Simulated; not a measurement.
# What PBEsol and HSE06 cost for Hf31O64

The system is a supercell of composition Hf31O64 with a charge of +1 per cell. A run at the HSE06 level (95 atoms, 1×1×1 shifted k mesh) finished in 2.0 min, on one NVIDIA GB200 GPU and 8 threads of an Arm Neoverse V2. Every run below took under five minutes.

Cell: 95 atoms, edges of 10.192, 10.353 and 10.541 Å, angles of 90°, 99.6° and 90°, 11.54 Å³ per atom. Single point with forces, populations and analysis of states, computed with an electronic-structure code. Settings: plane waves to 420 eV with PAW; a 1×1×1 shifted k mesh; spin-polarised; symmetry off. HSE06 took 2.0 min on one NVIDIA GB200 GPU and 8 threads of an Arm Neoverse V2. Result: gap 0.44 eV, largest force 1.330 eV/Å, net moment 5.00 μB.

At one k point in this cell, the results of HSE06 may be off. The forces show that the atoms are well away from equilibrium.

Starting cell: 95 atoms, edges of 10.192, 10.353 and 10.541 Å, angles of 90°, 99.6° and 90°, 11.54 Å³ per atom. Its atoms' positions may differ from those above. Relaxation of the atoms, computed with an electronic-structure code. Further output: populations. Settings: plane waves to 420 eV with PAW; a 1×1×1 shifted k mesh; spin-polarised; symmetry off; total moment held. PBEsol took 42 s on one NVIDIA H100 GPU and 11 threads of an AMD EPYC 7R13 (Zen 3). Result: gap 0.07 eV, net moment 3.00 μB.

The HSE06 run was launched with `dft run in.yaml --threads 8 --pin off --max-ram 118750MiB --runs-dir r --events-out ev --progress --plain --backend cuda --devices 0, --max-vram 170GiB`.

Each time is the wall time of a single run on a shared host, where other jobs can slow it. Other jobs may have used the GPU too. The times of the program are those of a development build of December 2026. With spin, its times can include a search for a lower state. Gaps lie between the cell's highest filled and lowest empty level on the k mesh. Results belong to these settings; their convergence is not shown here.
